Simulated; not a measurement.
How long does RPA@PBE take for WAg6?

WAg6 has 7 atoms, and is taken here with a charge of −1 and with spin multiplicity 2. A run at the RPA@PBE/def2-TZVPD level (283 basis functions) needed 89 s, on 4 threads of an Arm Neoverse V2, building on an earlier run.

Neighbour distances: W–Ag 2.76 Å, Ag–Ag 2.76 Å. Single points, run with an electronic-structure code. Settings: def2-TZVPD (283 functions); unrestricted; no search from other starts; core potential; started from an earlier run. Each one ran with 4 threads of an Arm Neoverse V2.

Method     Energy (hartree)  Correlation energy (hartree)  Wall time  Notes
LDA        −947.65667        –                             25 s
BLYP-D4    −949.06375        –                             51 s
r²SCAN-D4  −949.57626        –                             2.5 min
PBE0-D4    −949.17712        –                             94 s
MP2        −946.47035        −3.35356                      2.8 min    no frozen orbitals
RPA@PBE    −947.32164        −4.40711                      89 s       no frozen orbitals

No ratio to LDA is drawn for the higher levels, because of a start from an earlier run. ⟨S²⟩ of the unrestricted determinant reaches 3.37, against 0.75 for a pure spin state.

The RPA@PBE run was launched with:
    dft run in.yaml --threads 4 --pin off --events-out ev --progress --plain --max-ram 4787MiB

Each time is the wall time of a single run on a shared host, where other jobs can slow it. The times of the program are those of a development build of December 2026. Results belong to these settings; their convergence is not shown here.
